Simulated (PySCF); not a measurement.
C5H9O3S at 2 levels of theory: results, times and hardware

C5H9O3S (SMILES CCC1CC1S(=O)(=O)[O-]) has 18 atoms, and is taken here with a charge of −1 and with spin multiplicity 1. An NMR calculation at the PBE0/pcSseg-1 level (205 basis functions) needed 34 s in PySCF, on 1 thread of an Intel Xeon Platinum 8488C (Sapphire Rapids).

Neighbour distances: S–O 1.48 to 1.49 Å, C–S 1.81 Å, C–C 1.49 to 1.52 Å, C–H 1.09 to 1.11 Å. TDDFT calculation with polarisability, run with PySCF 2.14.0 (with in-house routines). Settings: def2-SVPD (268 functions); density fitting; continuum solvent, acetonitrile. CAM-B3LYP (6 singlets) took 71 s on 1 thread of an Intel Xeon Platinum 8488C (Sapphire Rapids). Result: lowest singlet excitation 6.97 eV, HOMO–LUMO gap 9.97 eV.

The geometry is the same as above. NMR calculation, run with PySCF 2.14.0 (with in-house routines). Settings: pcSseg-1 (205 functions); density fitting; continuum solvent, tetrahydrofuran. PBE0 took 34 s on 1 thread of an Intel Xeon Platinum 8488C (Sapphire Rapids). Result: mean C shielding 162.1 ppm, mean H shielding 29.98 ppm, HOMO–LUMO gap 8.30 eV.

Times are wall-clock times, each measured once on a shared host, where other jobs can slow it. Results belong to these settings; their convergence is not shown here.
